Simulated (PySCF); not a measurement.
C5H7N3: results and run times by method

C5H7N3 (SMILES c1n[nH]nc1C1CC1) has 15 atoms, and is taken here as neutral and with spin multiplicity 1. An NMR calculation at the PBE0/pcSseg-1 level (171 basis functions) needed 19 s in PySCF, on 1 thread of an Arm Neoverse V2. Every run below took under a minute.

Neighbour distances include: N–N 1.31 to 1.32 Å, C–N 1.33 Å, C–C 1.41 to 1.51 Å, N–H 1.01 Å. TDDFT calculation with polarisability, run with PySCF 2.14.0 (with in-house routines). Settings: def2-SVPD (216 functions); density fitting; continuum solvent, benzene. ωB97X-D (6 singlets) took 39 s on 1 thread of an Arm Neoverse V2. Result: lowest singlet excitation 6.19 eV, HOMO–LUMO gap 10.53 eV.

The geometry is the same as above. NMR calculation, computed with PySCF 2.14.0 (with in-house routines). Settings: pcSseg-1 (171 functions); density fitting; continuum solvent, tetrahydrofuran. PBE0 took 19 s on 1 thread of an Arm Neoverse V2. Result: mean C shielding 119.1 ppm, mean H shielding 27.76 ppm, HOMO–LUMO gap 6.98 eV.

Times are wall-clock times, each measured once on a shared host, where other jobs can slow it. The results hold for the settings shown, and need not be converged.
